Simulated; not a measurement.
# What PBE and HSE06 cost for NaAl15N16H

The system is a supercell of composition NaAl15N16H with a charge of −1 per cell. A run at the HSE06 level (33 atoms, 1×1×1 shifted k mesh) took 12 s, on 8 threads of an Arm Neoverse V2, building on an earlier run. Every run below took under a minute.

Cell: 33 atoms, edges of 6.260, 6.260 and 10.035 Å, angles of 90°, 90° and 120°, 10.32 Å³ per atom. Single points with forces, run with an electronic-structure code. Settings: a 1×1×1 shifted k mesh; no spin polarisation. Hardware for each run: 8 threads of an Arm Neoverse V2.

| Method | Basis | Gap (eV) | Largest force (eV/Å) | Wall time | Notes |
| --- | --- | --- | --- | --- | --- |
| LDA | PAW (an earlier set), 420 eV | 4.69 | 0.247 | 1.7 s |  |
| PBE | PAW (an earlier set), 550 eV | 4.81 | 0.022 | 2.4 s |  |
| r²SCAN | PAW (an earlier set), 500 eV | 5.39 | 0.435 | 3.3 s |  |
| HSE06 | PAW (an earlier set), 420 eV | 6.16 | 0.463 | 12 s | started from an earlier run; also populations and analysis of states |

No ratio to PBE is drawn for r²SCAN or HSE06, since the runs differ in settings. From LDA to HSE06 the gap goes from 4.69 to 6.16 eV.

The HSE06 run was launched with `dft run input.yaml --threads 8 --pin off --max-ram 19783MiB --backend cpu --events-out ev --progress --plain --runs-dir out`.

Each time is the wall time of a single run on a shared host, where other jobs can slow it. The program was a development build of December 2026, and later builds may differ in speed. Gaps lie between the cell's highest filled and lowest empty level on the k mesh. The 1×1×1 mesh is coarse, and a denser one would cost more. Results belong to these settings; their convergence is not shown here.
